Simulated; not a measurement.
# What PBE and r²SCAN cost for Tl3Ga

The system is a crystal of composition Tl3Ga. A run at the r²SCAN level (4 atoms, 10×10×6 k mesh) took 67 s, on 1 thread of an Intel Xeon at 2.5 GHz (Skylake/Cascade Lake). Every run below took under five minutes.

Cell: 4 atoms, space group P4/mmm, edges of 3.704, 3.704 and 8.312 Å, angles of 90°, 28.51 Å³ per atom. Single points with forces and stress, run with an electronic-structure code. Settings: a 10×10×6 k mesh; no spin polarisation. Each run used 1 thread of an Intel Xeon at 2.5 GHz (Skylake/Cascade Lake).
- PBE (plane waves to 420 eV with PAW; also bands on a path, DOS, Bader charges, populations and fields on a grid): 2.3 min; no gap, pressure 0.0 GPa, largest force 0.002 eV/Å
- r²SCAN (plane waves to 500 eV with PAW): 67 s; no gap, pressure −1.3 GPa, largest force 0.093 eV/Å

No cost ratio is given, since the runs differ in settings.

The r²SCAN run was launched with `dft run input.yaml --threads 1 --pin off --max-ram 2560MiB --backend cpu --events-out ev --progress --plain --runs-dir out`.

Times are wall-clock times, each measured once on a host shared with other jobs, which makes it rough. The program was a development build of December 2026, and later builds may differ in speed. Results belong to these settings; their convergence is not shown here.
